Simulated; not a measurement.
# What MP2 and CCSD(T) cost for InSi2H2SF

InSi2H2SF has 7 atoms, and is taken here as neutral and with spin multiplicity 1. A run at the CCSD(T)/def2-SVP level (104 basis functions) needed 5.4 s, on 2 threads of an Intel Xeon 6975P-C (Granite Rapids). Every run below took under ten seconds.

Neighbour distances include: In–S 2.81 Å, In–Si 3.16 Å, Si–S 2.04 Å, Si–Si 2.28 Å. Single points, computed with an electronic-structure code. Settings: core potential. Each run used 2 threads of an Intel Xeon 6975P-C (Granite Rapids).

| Method | Basis | Energy (hartree) | Correlation energy (hartree) | Wall time | Notes |
| --- | --- | --- | --- | --- | --- |
| MP2 | def2-TZVPP (235 functions) | −1266.31719 | −0.92810 | 5.4 s | 20 frozen orbitals |
| CCSD(T) | def2-SVP (104 functions) | −1265.54319 | −0.63511 | 5.4 s | 20 frozen orbitals |

No ratio is drawn from the two times, since the runs differ in settings.

The CCSD(T)/def2-SVP run was launched with `dft run input.yaml --threads 2 --pin off --max-ram 4350MiB --events-out events.jsonl --progress --plain --runs-dir runs`.

Times are wall-clock times, each measured once on a host shared with other jobs, which makes it rough. The times of the program are those of a development build of December 2026. Unless noted, its times include a search for a lower state from other starts. Results belong to these settings; their convergence is not shown here.
